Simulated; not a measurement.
# The cost of calculations on BSiH3

BSiH3 has 5 atoms, and is taken here with a charge of +1 and with spin multiplicity 2. A run at the CCSDT(Q)/cc-pVTZ level (106 basis functions) needed 23 s, on one NVIDIA H100 GPU and 2 threads of an AMD EPYC 7R13 (Zen 3). Every run below took under a minute.

Neighbour distances: B–Si 2.13 Å, Si–H 1.49 Å. Single points, computed with an electronic-structure code. Settings: cc-pVTZ (106 functions); unrestricted.

| Method | Energy (hartree) | Correlation energy (hartree) | Wall time | Hardware | Notes |
| --- | --- | --- | --- | --- | --- |
| PBE | −315.47906 | – | 4.0 s | 1 × NVIDIA H100 + 2 threads, AMD EPYC 7R13 (Zen 3) |  |
| r²SCAN | −315.63417 | – | 6.5 s | 1 × NVIDIA H100 + 2 threads, AMD EPYC 7R13 (Zen 3) |  |
| HF | −314.96112 | – | 0.79 s | 1 thread, AMD EPYC 7R13 (Zen 3) |  |
| B3LYP | −315.70913 | – | 6.0 s | 1 × NVIDIA H100 + 2 threads, AMD EPYC 7R13 (Zen 3) |  |
| PBE0 | −315.51624 | – | 6.5 s | 1 × NVIDIA H100 + 2 threads, AMD EPYC 7R13 (Zen 3) |  |
| ωB97M-V | −315.63502 | – | 13 s | 1 × NVIDIA H100 + 2 threads, AMD EPYC 7R13 (Zen 3) |  |
| B2PLYP | −315.53118 | – | 6.5 s | 1 × NVIDIA H100 + 2 threads, AMD EPYC 7R13 (Zen 3) | 6 frozen orbitals |
| RPA@PBE | −315.30560 | −0.37617 | 12 s | 1 × NVIDIA H100 + 2 threads, AMD EPYC 7R13 (Zen 3) | 6 frozen orbitals |
| CCSD(T) | −315.16421 | −0.20308 | 8.5 s | 1 × NVIDIA H100 + 2 threads, AMD EPYC 7R13 (Zen 3) | 6 frozen orbitals |
| CCSDT(Q) | −315.16586 | −0.20473 | 23 s | 1 × NVIDIA H100 + 2 threads, AMD EPYC 7R13 (Zen 3) | 6 frozen orbitals |

No ratio to PBE is drawn for the higher levels, because of searches for a lower state. CCSDT(Q) lies 1.65 millihartree below CCSD(T).

The CCSDT(Q) run was launched with `dft run in.yaml --threads 2 --pin off --events-out ev --progress --plain --max-ram 24576MiB --backend cuda --devices 0, --max-vram 18GiB`.

Each time is the wall time of a single run on a host shared with other jobs, which makes it rough. Other jobs may have used the GPU too. The program was a development build of December 2026, and later builds may differ in speed. Unless noted, its times include a search for a lower state from other starts. Results belong to these settings; their convergence is not shown here.
